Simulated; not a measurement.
# How long does CCSD(T) take for BSiNH?

BSiNH has 4 atoms, and is taken here as neutral and with spin multiplicity 4, which need not be its ground state. A run at the CCSD(T)/def2-QZVPP level (214 basis functions) finished in 4.1 min, on 4 threads of an Arm Neoverse V1. Every run below took under five minutes.

Neighbour distances: B–Si 1.93 Å, B–N 1.32 Å, Si–H 1.48 Å. Single points, computed with an electronic-structure code. Settings: unrestricted.

| Method | Basis | Energy (hartree) | Correlation energy (hartree) | Dipole (D) | Wall time | Hardware | Notes |
| --- | --- | --- | --- | --- | --- | --- | --- |
| PBE | cc-pVDZ (51 functions) | −369.25536 | – | – | 5.5 s | 1 thread, Arm Neoverse V2 |  |
| r²SCAN | cc-pVDZ (51 functions) | −369.44075 | – | 3.00 | 17 s | 1 thread, Arm Neoverse V2 | also forces |
| HF | cc-pVDZ (51 functions) | −368.51961 | – | – | 1.4 s | 1 thread, Arm Neoverse V2 |  |
| B3LYP | cc-pVDZ (51 functions) | −369.52909 | – | – | 4.6 s | 1 thread, Arm Neoverse V2 |  |
| CAM-B3LYP | cc-pVDZ (51 functions) | −369.46399 | – | – | 5.5 s | 1 thread, Arm Neoverse V2 |  |
| r²SCAN0 | cc-pVDZ (51 functions) | −369.42708 | – | – | 13 s | 1 thread, Arm Neoverse V2 |  |
| B2PLYP | cc-pVDZ (51 functions) | −369.30022 | – | – | 7.0 s | 1 thread, Arm Neoverse V2 | 7 frozen orbitals |
| MP2 | cc-pVDZ (51 functions) | −368.77397 | −0.25436 | – | 1.7 s | 1 thread, Arm Neoverse V2 | no frozen orbitals; also forces |
| RPA@PBE | cc-pVDZ (51 functions) | −368.96481 | −0.47837 | – | 7.5 s | 1 thread, Arm Neoverse V2 | 7 frozen orbitals |
| CCSD(T) | def2-TZVPP (118 functions) | −368.91182 | −0.36506 | – | 30 s | 1 × NVIDIA H100 + 2 threads, AMD EPYC 7R13 (Zen 3) | 7 frozen orbitals |
| CCSD(T) | def2-QZVPP (214 functions) | −368.94408 | −0.38576 | – | 4.1 min | 4 threads, Arm Neoverse V1 | 7 frozen orbitals |
| CCSDT(Q) | cc-pVDZ (51 functions) | −368.82342 | −0.30381 | – | 55 s | 1 thread, Arm Neoverse V2 | 7 frozen orbitals |

No ratio to PBE/cc-pVDZ is drawn for the higher levels, because of different hardware or settings or searches for a lower state. ⟨S²⟩ of the unrestricted determinant reaches 3.93, against 3.75 for a pure spin state. The T1 diagnostic reaches 0.046, so coupled cluster is less dependable here than usual.

The CCSD(T)/def2-QZVPP run was launched with `dft run in.yaml --threads 4 --pin off --events-out ev --progress --plain --max-ram 9574MiB`.

Times are wall-clock times, each measured once on a shared host, where other jobs can slow it. Other jobs may have used the GPU too. The times of the program are those of a development build of December 2026. Unless noted, its times include a search for a lower state from other starts. Results belong to these settings; their convergence is not shown here.
